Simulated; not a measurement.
# What HF and r²SCAN cost for BGeSiF2

BGeSiF2 (SMILES F[B](F)[Ge]#[Si]) has 5 atoms, and is taken here as neutral and with spin multiplicity 2. A run at the r²SCAN-D4/def2-SVP level (92 basis functions) needed 5.4 s, on 2 threads of an Arm Neoverse V2.

Neighbour distances: Ge–Si 2.33 Å, B–Ge 2.06 Å, B–F 1.34 Å. Single points, run with an electronic-structure code. Settings: unrestricted. Hardware for each run: 2 threads of an Arm Neoverse V2.

| Method | Basis | Energy (hartree) | Wall time | Notes |
| --- | --- | --- | --- | --- |
| r²SCAN-D4 | def2-SVP (92 functions) | −2590.40580 | 5.4 s | no search from other starts |
| HF | STO-3G (42 functions) | −2557.79106 | 2.4 s |  |

No ratio is drawn from the two times, since the runs differ in settings. ⟨S²⟩ of the unrestricted determinant reaches 0.96, against 0.75 for a pure spin state.

The r²SCAN-D4/def2-SVP run was launched with `dft run input.yaml --threads 2 --pin off --max-ram 4350MiB --events-out events.jsonl --progress --plain --runs-dir runs`.

Each time is the wall time of a single run on a host shared with other jobs, which makes it rough. The program was a development build of December 2026, and later builds may differ in speed. Unless noted, its times include a search for a lower state from other starts. The results hold for the settings shown, and need not be converged.
